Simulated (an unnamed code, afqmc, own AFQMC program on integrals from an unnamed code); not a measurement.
MgCl: results and run times by method

MgCl has 2 atoms, and is taken here with a charge of −1 and with spin multiplicity 1. A run at the CCSD(T)/def2-QZVPPD level (142 basis functions) took 7.5 s in the unnamed code, on 1 thread of an Arm Neoverse V1.

Neighbour distances: Mg–Cl 2.40 Å. Single points, computed with the unnamed code.

Method    Basis                        Energy (hartree)  Correlation energy (hartree)  Wall time  Hardware                         Notes
LDA       aug-cc-pVDZ (54 functions)   −657.94977        –                             0.75 s     1 thread, AMD EPYC 7B13 (Zen 3)  unrestricted
PBE       aug-cc-pVDZ (54 functions)   −660.07517        –                             1.6 s      1 thread, AMD EPYC 7B13 (Zen 3)  unrestricted
r²SCAN    aug-cc-pVDZ (54 functions)   −660.32867        –                             5.5 s      1 thread, Arm Neoverse V1        unrestricted
HF        aug-cc-pVDZ (54 functions)   −659.21205        –                             1.2 s      1 thread, AMD EPYC 7B13 (Zen 3)  unrestricted
B3LYP     aug-cc-pVDZ (54 functions)   −660.42828        –                             1.8 s      1 thread, AMD EPYC 7B13 (Zen 3)  unrestricted
HSE06     aug-cc-pVDZ (54 functions)   −660.11922        –                             2.1 s      1 thread, AMD EPYC 7B13 (Zen 3)  unrestricted
ωB97M-V   aug-cc-pVDZ (54 functions)   −660.35703        –                             10 s       1 thread, Arm Neoverse V1        unrestricted
B2PLYP    aug-cc-pVDZ (54 functions)   −660.13356        –                             2.9 s      1 thread, AMD EPYC 7B13 (Zen 3)  10 frozen orbitals; unrestricted
MP2       aug-cc-pVDZ (54 functions)   −659.39662        −0.18500                      0.42 s     1 thread, AMD EPYC 7B13 (Zen 3)  10 frozen orbitals
RPA@PBE   aug-cc-pVDZ (54 functions)   −659.51503        −0.31430                      1.9 s      1 thread, AMD EPYC 7B13 (Zen 3)  10 frozen orbitals; unrestricted
CCSD(T)   aug-cc-pVDZ (54 functions)   −659.42342        −0.21179                      1.5 s      1 thread, AMD EPYC 7B13 (Zen 3)  10 frozen orbitals; also forces
CCSD(T)   def2-QZVPPD (142 functions)  −659.52198        −0.28921                      7.5 s      1 thread, Arm Neoverse V1        10 frozen orbitals
CCSDT     def2-mTZVP (36 functions)    −659.36824        −0.17968                      1.0 s      1 thread, AMD EPYC 7B13 (Zen 3)  10 frozen orbitals; no search from other starts; density fitting
CCSDT(Q)  aug-cc-pVDZ (54 functions)   −659.42436        −0.21274                      10 s       1 thread, AMD EPYC 7B13 (Zen 3)  10 frozen orbitals

No ratio to PBE/aug-cc-pVDZ is drawn for the higher levels, because of different hardware or settings or searches for a lower state. The highest filled level lies above zero in at least one run, where the extra charge is then held only by the finite basis. ⟨S²⟩ of the unrestricted determinant reaches 0.18, against 0.00 for a pure spin state. CCSDT(Q)/aug-cc-pVDZ lies 0.94 millihartree below CCSD(T)/aug-cc-pVDZ.

The geometry is the same as above. Single point, run with afqmc (an in-house AFQMC program). Settings: aug-cc-pVDZ (54 functions); unrestricted; 10 correlated electrons; integrals made beforehand. AFQMC/HF (phaseless, with the HF trial state; statistical error 1.82 millihartree) result: energy −659.42204 hartree.

The CCSD(T)/def2-QZVPPD run was launched with:
    dft run in.yaml --threads 1 --pin off --events-out ev --progress --plain --max-ram 1843MiB

Each time is the wall time of a single run on a host shared with other jobs, which makes it rough. The times of the unnamed code are those of a development build of December 2026. Unless noted, its times include a search for a lower state from other starts. Results belong to these settings; their convergence is not shown here.
